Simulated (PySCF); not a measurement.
CH4BFSe at 2 levels of theory: results, times and hardware

The system is CH4BFSe in a periodic box. A run at the G₀W₀@PBE0 level (8 atoms, 1×1×1 k mesh) finished in 19 s in PySCF, on 2 threads of an Intel Xeon Platinum 8488C (Sapphire Rapids), building on an earlier run.

Cell: 8 atoms, edges of 12.000, 13.000 and 12.000 Å, angles of 90°. Single points, run with PySCF 2.14.0. Settings: Gaussian basis def2-svp (all-electron); a 1×1×1 k mesh; no spin polarisation; integrals read from an earlier run. Each run used 2 threads of an Intel Xeon Platinum 8488C (Sapphire Rapids).

Method     Gap (eV)  Correlation energy (eV/atom)  Wall time  Notes
RPA@PBE    –         −3.358                        31 s       12 frozen bands; time includes a second solve with a finite-size correction
G₀W₀@PBE0  10.93     –                             19 s       12 frozen bands

No ratio is drawn from the two times, because of a start from an earlier run. The 10.93 eV of G₀W₀@PBE0 is a quasiparticle gap; its starting point has 7.39 eV.

The G₀W₀@PBE0 run was launched with:
    OMP_NUM_THREADS=2 python -u run.py > log

Each time is the wall time of a single run on a host shared with other jobs, which makes it rough. Gaps lie between the cell's highest filled and lowest empty level on the k mesh. The results hold for the settings shown, and need not be converged.
